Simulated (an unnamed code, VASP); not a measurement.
# Timings for Si16C16H8: PBE and r²SCAN

The system is a slab of composition Si16C16H8. A run at the r²SCAN level (40 atoms, 4×4×1 k mesh) needed 51 min in VASP, with 1 MPI rank on an AMD EPYC (Zen 5).

Cell: 40 atoms, edges of 6.160, 6.160 and 25.790 Å, angles of 90°, 90° and 120°. Single point with forces and stress, run with VASP 6.6.1. Settings: plane waves to 580 eV with PAW (C, H, Si); a 4×4×1 k mesh; no spin polarisation. r²SCAN took 51 min with 1 MPI rank on an AMD EPYC (Zen 5). Result: gap 2.86 eV, largest force 1.779 eV/Å.

The forces show that the atoms are well away from equilibrium. The time of r²SCAN includes a first step with PBE, which took 13 min.

Cell: 40 atoms, edges of 6.160, 6.160 and 25.790 Å, angles of 90°, 90° and 120°. Its atoms' positions may differ from those above. Single point with forces, run with the unnamed code. Settings: plane waves to 420 eV with PAW; a 4×4×1 k mesh; no spin polarisation. PBE result: gap 2.47 eV, largest force 2.875 eV/Å.

The forces show that the atoms are well away from equilibrium.

Each step of the r²SCAN run was launched with `mpirun -np 1 vasp_std > vasp.out`.

Times are wall-clock times, each measured once on a shared host, where other jobs can slow it. Gaps lie between the cell's highest filled and lowest empty level on the k mesh. The results hold for the settings shown, and need not be converged.
